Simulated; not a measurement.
# CH6GaNSn at 2 levels of theory: results, times and hardware

CH6GaNSn has 10 atoms, and is taken here as neutral and with spin multiplicity 1. A run at the r²SCAN-D4/def2-SVP level (116 basis functions) finished in 1.2 s, on 2 threads of an Intel Xeon 6975P-C (Granite Rapids). Every run below took under ten seconds.

Neighbour distances include: Sn–C 2.25 Å, Ga–N 1.89 Å, Sn–H 1.82 Å, N–H 1.02 Å. No bond of normal length joins CH4Sn and GaNH2, which come within 3.06 Å. Single points, run with an electronic-structure code. Each one ran with 2 threads of an Intel Xeon 6975P-C (Granite Rapids).

| Method | Basis | Energy (hartree) | HOMO–LUMO gap (eV) | Wall time | Notes |
| --- | --- | --- | --- | --- | --- |
| r²SCAN-D4 | def2-SVP (116 functions) | −2235.27780 | 2.01 | 1.2 s | no search from other starts; core potential |
| HF | STO-3G (61 functions) | −7958.70398 | – | 2.1 s |  |

No cost ratio is given, since the runs differ in settings.

The r²SCAN-D4/def2-SVP run was launched with `dft run input.yaml --threads 2 --pin off --max-ram 4350MiB --events-out events.jsonl --progress --plain --runs-dir runs`.

Each time is the wall time of a single run on a shared host, where other jobs can slow it. The program was a development build of December 2026, and later builds may differ in speed. Unless noted, its times include a search for a lower state from other starts. The results hold for the settings shown, and need not be converged.
